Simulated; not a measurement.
What PBE and CCSD(T) cost for ZrH4S4

ZrH4S4 has 9 atoms, and is taken here with a charge of +1 and with spin multiplicity 2. A run at the CCSD(T)/def2-TZVPP level (280 basis functions) took 61 s, on one NVIDIA H100 GPU and 2 threads of an AMD EPYC 7R13 (Zen 3).

Neighbour distances: Zr–S 2.42 Å, S–H 1.35 Å. Single points, computed with an electronic-structure code. Settings: unrestricted; core potential. Hardware for each run: one NVIDIA H100 GPU and 2 threads of an AMD EPYC 7R13 (Zen 3).

Method     Basis                       Energy (hartree)  Correlation energy (hartree)  Wall time  Notes
PBE-D4     def2-TZVPP (280 functions)  −1641.49424       –                             37 s
r²SCAN-D4  def2-TZVPP (280 functions)  −1642.06984       –                             38 s
B3LYP-D4   def2-TZVPP (280 functions)  −1642.24572       –                             21 s
PBE0-D4    def2-TZVPP (280 functions)  −1641.57624       –                             17 s
ωB97M-V    def2-TZVPP (280 functions)  −1641.93650       –                             39 s
B2PLYP     def2-TZVPP (280 functions)  −1641.53789       –                             52 s       20 frozen orbitals
MP2        def2-QZVPP (481 functions)  −1640.10069       −1.14713                      40 s       20 frozen orbitals
CCSD(T)    def2-TZVPP (280 functions)  −1640.06660       −1.16229                      61 s       20 frozen orbitals

No ratio to PBE-D4/def2-TZVPP is drawn for the higher levels, because of different settings or searches for a lower state.

The CCSD(T)/def2-TZVPP run was launched with:
    dft run in.yaml --threads 2 --pin off --events-out ev --progress --plain --max-ram 32768MiB --backend cuda --devices 0, --max-vram 18GiB

Times are wall-clock times, each measured once on a shared host, where other jobs can slow it. Other jobs may have used the GPU too. The program was a development build of December 2026, and later builds may differ in speed. Unless noted, its times include a search for a lower state from other starts. The results hold for the settings shown, and need not be converged.
